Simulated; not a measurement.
# Timings for C2H4Se: PBE, CCSD(T) and more

C2H4Se has 7 atoms, and is taken here as neutral and with spin multiplicity 1. A run at the CCSD(T)/def2-TZVPP level (166 basis functions) took 42 s, on 2 threads of an Arm Neoverse V1. Every run below took under a minute.

Neighbour distances: C–Se 1.90 Å, C–C 1.32 Å, Se–H 1.47 Å, C–H 1.08 Å. Single points, run with an electronic-structure code. Settings: def2-TZVPP (166 functions). Hardware for each run: 2 threads of an Arm Neoverse V1.

| Method | Energy (hartree) | Correlation energy (hartree) | HOMO–LUMO gap (eV) | Wall time | Notes |
| --- | --- | --- | --- | --- | --- |
| PBE-D4 | −2479.70330 | – | – | 1.7 s |  |
| r²SCAN-D4 | −2480.10754 | – | – | 3.8 s |  |
| B3LYP-D4 | −2480.21760 | – | – | 2.4 s |  |
| PBE0-D4 | −2479.78836 | – | 6.31 | 2.5 s |  |
| ωB97M-V | −2479.98844 | – | – | 7.0 s |  |
| CCSD(T) | −2478.55965 | −0.65505 | – | 42 s | 11 frozen orbitals |

At the same numerical settings on the same kind of machine, r²SCAN-D4 took about 2.2 times as long as PBE-D4, ωB97M-V about 4.1 times and CCSD(T) about 24 times.

The CCSD(T) run was launched with `dft run in.yaml --threads 2 --pin off --events-out ev --progress --plain --max-ram 4352MiB`.

Each time is the wall time of a single run on a host shared with other jobs, which makes it rough. The program was a development build of December 2026, and later builds may differ in speed. Unless noted, its times include a search for a lower state from other starts. The results hold for the settings shown, and need not be converged.
